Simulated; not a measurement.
# What r²SCAN and CCSD(T) cost for C3H6OS

C3H6OS (SMILES CC1OC1S) has 11 atoms, and is taken here as neutral and with spin multiplicity 1. A run at the CCSD(T)/def2-SVP level (104 basis functions) needed 9.3 s, on 2 threads of an Arm Neoverse V2.

Neighbour distances include: C–S 1.81 Å, C–O 1.41 to 1.44 Å, C–C 1.48 to 1.50 Å, S–H 1.35 Å. Single points, computed with an electronic-structure code. Hardware for each run: 2 threads of an Arm Neoverse V2.
- MP2 (def2-TZVPP, 250 functions; 9 frozen orbitals): 6.3 s; energy −590.44537 hartree, correlation energy −0.92056 hartree
- CCSD(T) (def2-SVP, 104 functions; 9 frozen orbitals): 9.3 s; energy −589.97238 hartree, correlation energy −0.80895 hartree

No cost ratio is given, since the runs differ in settings.

Another geometry was used too. Neighbour distances include: C–S 1.81 Å, C–O 1.38 to 1.40 Å, C–C 1.47 to 1.50 Å, S–H 1.33 Å. Single point, run with an electronic-structure code. Settings: def2-SVP (104 functions); no search from other starts. r²SCAN-D4 took 1.9 s on 2 threads of an Arm Neoverse V2. Result: energy −590.89160 hartree, HOMO–LUMO gap 6.13 eV.

The CCSD(T)/def2-SVP run was launched with `dft run input.yaml --threads 2 --pin off --max-ram 5220MiB --events-out events.jsonl --progress --plain --runs-dir runs`.

Each time is the wall time of a single run on a host shared with other jobs, which makes it rough. The times of the program are those of a development build of December 2026. Unless noted, its times include a search for a lower state from other starts. Results belong to these settings; their convergence is not shown here.
